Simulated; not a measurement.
# Timings for CH5NSi: HF and r²SCAN

CH5NSi (SMILES [CH2][SiH2][NH-]) has 8 atoms, and is taken here with a charge of −1 and with spin multiplicity 2. A run at the r²SCAN-D4/def2-SVPD level (104 basis functions) needed 2.8 s, on 2 threads of an Arm Neoverse V1. Every run below took under ten seconds.

Neighbour distances include: Si–N 1.67 Å, Si–C 1.86 Å, Si–H 1.49 to 1.52 Å, N–H 1.02 Å. Single points, run with an electronic-structure code. Settings: unrestricted. Each one ran with 2 threads of an Arm Neoverse V1.
- r²SCAN-D4 (def2-SVPD, 104 functions; no search from other starts): 2.8 s; energy −385.07452 hartree
- HF (STO-3G, 24 functions): 0.16 s; energy −379.36588 hartree

No ratio is drawn from the two times, since the runs differ in settings.

The r²SCAN-D4/def2-SVPD run was launched with `dft run input.yaml --threads 2 --pin off --max-ram 4350MiB --events-out events.jsonl --progress --plain --runs-dir runs`.

Each time is the wall time of a single run on a host shared with other jobs, which makes it rough. The program was a development build of December 2026, and later builds may differ in speed. Unless noted, its times include a search for a lower state from other starts. The results hold for the settings shown, and need not be converged.
